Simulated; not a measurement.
K4N4H8 at 9 levels of theory: results, times and hardware

K4N4H8 has 16 atoms, and is taken here as neutral and with spin multiplicity 1. A run at the RPA@PBE/def2-TZVP level (304 basis functions) needed 10 s, on 4 threads of an Intel Xeon 6975P-C (Granite Rapids), building on an earlier run.

Neighbour distances: K–K 4.58 to 4.60 Å, K–N 2.66 Å, N–H 1.03 Å. Single points, run with an electronic-structure code. Settings: no search from other starts. Hardware for each run: 4 threads of an Intel Xeon 6975P-C (Granite Rapids).

Method      Basis                      Energy (hartree)  Correlation energy (hartree)  HOMO–LUMO gap (eV)  Dipole (D)  Wall time  Notes
BLYP-D4     def2-TZVP (304 functions)  −2623.64351       –                             1.73                –           4.0 s      started from an earlier run
PBE-D4      def2-TZVP (304 functions)  −2622.57182       –                             1.78                0.11        3.7 s      started from an earlier run; also forces
r²SCAN-D4   def2-TZVP (304 functions)  −2623.43435       –                             2.42                –           5.5 s      started from an earlier run
HF          STO-3G (80 functions)      −2591.99487       –                             11.03               –           0.35 s
PBE0-D4     def2-TZVP (304 functions)  −2622.76473       –                             3.54                –           6.0 s      started from an earlier run
r²SCAN0-D4  def2-TZVP (304 functions)  −2623.40304       –                             3.97                –           8.5 s      started from an earlier run
PBE-QIDH    def2-TZVP (304 functions)  −2622.32619       –                             –                   –           9.5 s      24 frozen orbitals; started from an earlier run
MP2         def2-TZVP (304 functions)  −2620.80467       −1.59104                      –                   –           6.0 s      24 frozen orbitals; started from an earlier run
RPA@PBE     def2-TZVP (304 functions)  −2621.62062       −2.47196                      –                   –           10 s       24 frozen orbitals; started from an earlier run

No ratio to PBE-D4/def2-TZVP is drawn for the higher levels, since the runs differ in settings.

The RPA@PBE/def2-TZVP run was launched with:
    dft run in.yaml --threads 4 --pin off --events-out ev --progress --plain --max-ram 8704MiB

Each time is the wall time of a single run on a shared host, where other jobs can slow it. The times of the program are those of a development build of December 2026. Results belong to these settings; their convergence is not shown here.
